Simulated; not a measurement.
# Timings for C2H5BrLiSi: HF and r²SCAN

C2H5BrLiSi (SMILES CC[Si][Li][Br]) has 10 atoms, and is taken here as neutral and with spin multiplicity 2. A run at the r²SCAN-D4/def2-SVP level (112 basis functions) needed 8.4 s, on 2 threads of an Intel Xeon at 2.5 GHz (Skylake/Cascade Lake).

Neighbour distances include: Li–Br 2.29 Å, Si–C 1.93 Å, Li–Si 2.54 Å, C–C 1.53 Å. Single points, run with an electronic-structure code. Settings: unrestricted. Each run used 2 threads of an Intel Xeon at 2.5 GHz (Skylake/Cascade Lake).

| Method | Basis | Energy (hartree) | Wall time | Notes |
| --- | --- | --- | --- | --- |
| r²SCAN-D4 | def2-SVP (112 functions) | −2949.84306 | 8.4 s | no search from other starts |
| HF | STO-3G (47 functions) | −2915.38296 | 3.9 s |  |

No cost ratio is given, since the runs differ in settings.

The r²SCAN-D4/def2-SVP run was launched with `dft run input.yaml --threads 2 --pin off --max-ram 4350MiB --events-out events.jsonl --progress --plain --runs-dir runs`.

Each time is the wall time of a single run on a shared host, where other jobs can slow it. The times of the program are those of a development build of December 2026. Unless noted, its times include a search for a lower state from other starts. Results belong to these settings; their convergence is not shown here.
